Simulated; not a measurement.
What r²SCAN and CCSD(T) cost for C4H4BrN3

C4H4BrN3 (SMILES Nc1cncnc1Br) has 12 atoms, and is taken here as neutral and with spin multiplicity 1. A run at the CCSD(T)/def2-SVP level (150 basis functions) finished in 48 s, on 4 threads of an Arm Neoverse V1. Every run below took under a minute.

Neighbour distances include: C–Br 1.90 Å, C–N 1.31 to 1.36 Å, C–C 1.41 Å, N–H 1.01 Å. Single points, computed with an electronic-structure code. Each run used 4 threads of an Arm Neoverse V1.

Method   Basis                       Energy (hartree)  Correlation energy (hartree)  Wall time  Notes
MP2      def2-TZVPP (321 functions)  −2891.17349       −1.50402                      11 s       16 frozen orbitals
CCSD(T)  def2-SVP (150 functions)    −2890.30085       −1.30765                      48 s       16 frozen orbitals

No cost ratio is given, since the runs differ in settings.

Another geometry was used too. Neighbour distances include: C–Br 1.91 Å, C–N 1.30 to 1.35 Å, C–C 1.40 to 1.41 Å, N–H 1.00 to 1.01 Å. Single point, computed with an electronic-structure code. Settings: def2-SVP (150 functions); no search from other starts. r²SCAN-D4 took 2.3 s on 4 threads of an Arm Neoverse V1. Result: energy −2892.51544 hartree.

The CCSD(T)/def2-SVP run was launched with:
    dft run input.yaml --threads 4 --pin off --max-ram 7830MiB --events-out events.jsonl --progress --plain --runs-dir runs

Times are wall-clock times, each measured once on a shared host, where other jobs can slow it. The program was a development build of December 2026, and later builds may differ in speed. Unless noted, its times include a search for a lower state from other starts. The results hold for the settings shown, and need not be converged.
